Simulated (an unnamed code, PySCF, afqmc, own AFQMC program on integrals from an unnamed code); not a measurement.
# The cost of calculations on PF

PF has 2 atoms, and is taken here as neutral and with spin multiplicity 3, which need not be its ground state. A run at the CCSD(T)/def2-QZVPP level (127 basis functions) needed 6.5 s in the unnamed code, on 4 threads of an Arm Neoverse V1.

Neighbour distances: P–F 1.59 Å. The geometry need not be a minimum. Single points, computed with the unnamed code.

| Method | Basis | Energy (hartree) | Correlation energy (hartree) | Wall time | Hardware | Notes |
| --- | --- | --- | --- | --- | --- | --- |
| PBE | cc-pVDZ (32 functions) | −440.89467 | – | 0.39 s | 1 thread, AMD EPYC 7R13 (Zen 3) | unrestricted |
| r²SCAN | cc-pVDZ (32 functions) | −441.08016 | – | 0.84 s | 1 thread, AMD EPYC 7R13 (Zen 3) | unrestricted |
| HF | cc-pVDZ (32 functions) | −440.16369 | – | 0.18 s | 1 thread, AMD EPYC 7R13 (Zen 3) | unrestricted |
| B3LYP | cc-pVDZ (32 functions) | −441.16353 | – | 0.51 s | 1 thread, AMD EPYC 7R13 (Zen 3) | unrestricted |
| PBE0 | cc-pVDZ (32 functions) | −440.92354 | – | 0.54 s | 1 thread, AMD EPYC 7R13 (Zen 3) | unrestricted |
| ωB97M-V | cc-pVDZ (32 functions) | −441.10200 | – | 1.6 s | 1 thread, AMD EPYC 7R13 (Zen 3) | unrestricted |
| B2PLYP | cc-pVDZ (32 functions) | −440.94701 | – | 0.51 s | 1 thread, AMD EPYC 7R13 (Zen 3) | 6 frozen orbitals; unrestricted |
| MP2 | 6-31G (22 functions) | −440.23936 | −0.15139 | 0.12 s | 1 thread, Arm Neoverse V2 | 6 frozen orbitals; unrestricted; density fitting; also forces |
| RPA@PBE | cc-pVDZ (32 functions) | −440.56111 | −0.41985 | 0.48 s | 1 thread, AMD EPYC 7R13 (Zen 3) | 6 frozen orbitals; unrestricted |
| FIC-NEVPT4(SD)(4,6) | 6-31G (22 functions) | −440.24654 | – | 0.96 s | 1 thread, Arm Neoverse V2 | frozen core; restricted open-shell |
| CCSD(T) | cc-pVDZ (32 functions) | −440.44824 | −0.28455 | 0.61 s | 1 thread, AMD EPYC 7R13 (Zen 3) | 6 frozen orbitals; unrestricted |
| CCSD(T) | def2-QZVPP (127 functions) | −440.64874 | −0.40888 | 6.5 s | 4 threads, Arm Neoverse V1 | 6 frozen orbitals; unrestricted |
| CCSDT(Q) | cc-pVDZ (32 functions) | −440.44940 | −0.28571 | 6.0 s | 1 thread, AMD EPYC 7R13 (Zen 3) | 6 frozen orbitals; unrestricted |
| CCSDTQ | cc-pVDZ (32 functions) | −440.44934 | −0.28565 | 69 s | 1 × NVIDIA H100 + 2 threads, AMD EPYC 7R13 (Zen 3) | 6 frozen orbitals; unrestricted |
| full CI | 6-31G (22 functions) | −440.24707 | – | 4.6 min | 1 thread, Arm Neoverse V2 | 6 frozen orbitals; restricted open-shell |

No ratio to PBE/cc-pVDZ is drawn for the higher levels, because of different hardware or settings or searches for a lower state. CCSDTQ/cc-pVDZ lies 1.10 millihartree below CCSD(T)/cc-pVDZ.

Neighbour distances at the start: P–F 1.59 Å. Geometry optimisations, run with the unnamed code. Settings: aug-cc-pV(T+d)Z (101 functions); unrestricted.

| Method | Energy (hartree) | Correlation energy (hartree) | Dipole (D) | Wall time | Hardware | Notes |
| --- | --- | --- | --- | --- | --- | --- |
| PBE | −440.96054 | – | 0.74 | 1.8 s | 4 threads, Intel Xeon 6975P-C (Granite Rapids) |  |
| r²SCAN | −441.14456 | – | 0.66 | 5.4 s | 4 threads, Arm Neoverse V2 |  |
| B3LYP | −441.23022 | – | 0.85 | 3.6 s | 4 threads, Arm Neoverse V2 |  |
| B2PLYP | −441.04219 | – | – | 8.8 s | 4 threads, Intel Xeon Platinum 8488C (Sapphire Rapids) | 6 frozen orbitals |
| MP2 | −440.58678 | −0.35967 | – | 6.1 s | 4 threads, Intel Xeon Platinum 8488C (Sapphire Rapids) | 6 frozen orbitals |

No ratio to PBE is drawn for the higher levels, since the runs differ in hardware.

Neighbour distances: P–F 1.59 Å. The geometry need not be a minimum. Single point, run with afqmc (an in-house AFQMC program). Settings: cc-pVDZ (32 functions); unrestricted; 12 correlated electrons; integrals made beforehand. AFQMC/HF (phaseless, with the HF trial state; statistical error 2.64 millihartree) result: energy −440.44767 hartree.

Neighbour distances: P–F 1.59 Å. Single points, computed with PySCF 2.14.0. Settings: def2-TZVPP (73 functions); unrestricted; density fitting. Each run used 1 thread of an Intel Xeon at 2.3 GHz.

| Method | Energy (hartree) | Correlation energy (hartree) | Dipole (D) | Notes |
| --- | --- | --- | --- | --- |
| PBE-D4 | −440.95897 | – | 0.67 |  |
| r²SCAN-D4 | −441.14235 | – | 0.70 |  |
| ωB97M-V | −441.16410 | – | 0.88 |  |
| B2PLYP | −441.03579 | – | – | 6 frozen orbitals |
| MP2 | −440.57250 | −0.34771 | – | 6 frozen orbitals |
| CCSD(T) | −440.60181 | −0.37703 | – | 6 frozen orbitals |

MP2 gives 92 % of the correlation energy of CCSD(T).

The CCSD(T)/def2-QZVPP run was launched with `dft run in.yaml --threads 4 --pin off --events-out ev --progress --plain --max-ram 9574MiB`.

Times are wall-clock times, each measured once on a host shared with other jobs, which makes it rough. Other jobs may have used the GPU too. The unnamed code was a development build of December 2026, and later builds may differ in speed. Unless noted, its times include a search for a lower state from other starts. Results belong to these settings; their convergence is not shown here.
